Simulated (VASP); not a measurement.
What PBE and HSE06 cost for MgTh

The system is a crystal of composition MgTh. A run at the HSE06 level (2 atoms, 6×6×6 k mesh) needed 29 min in VASP, with 1 MPI rank on an Intel Xeon.

Cell: 2 atoms, space group Pm-3m, edges of 3.847 Å, angles of 90°, 28.46 Å³ per atom. Single points, computed with VASP 6.6.1. Settings: no spin polarisation.

Method  Basis                 k mesh    Gap (eV)  Pressure (GPa)  Wall time  Hardware                      Notes
PBE     PAW (Mg, Th), 600 eV  10×10×10  none      −0.1            34 s       1 MPI rank, AMD EPYC (Zen 5)  also fields on a grid
r²SCAN  PAW (Mg, Th), 800 eV  10×10×10  none      0.1             3.2 min    1 MPI rank, AMD EPYC (Zen 5)
HSE06   PAW (Mg, Th), 520 eV  6×6×6     none      0.2             29 min     1 MPI rank, Intel Xeon

No ratio to PBE is drawn for r²SCAN or HSE06, since the runs differ in hardware or settings. The times of r²SCAN and HSE06 include a first step with PBE, which took 43 s and 17 s.

Each step of the HSE06 run was launched with:
    mpirun -np 1 vasp_std > vasp.out

Each time is the wall time of a single run on a shared host, where other jobs can slow it. The results hold for the settings shown, and need not be converged.
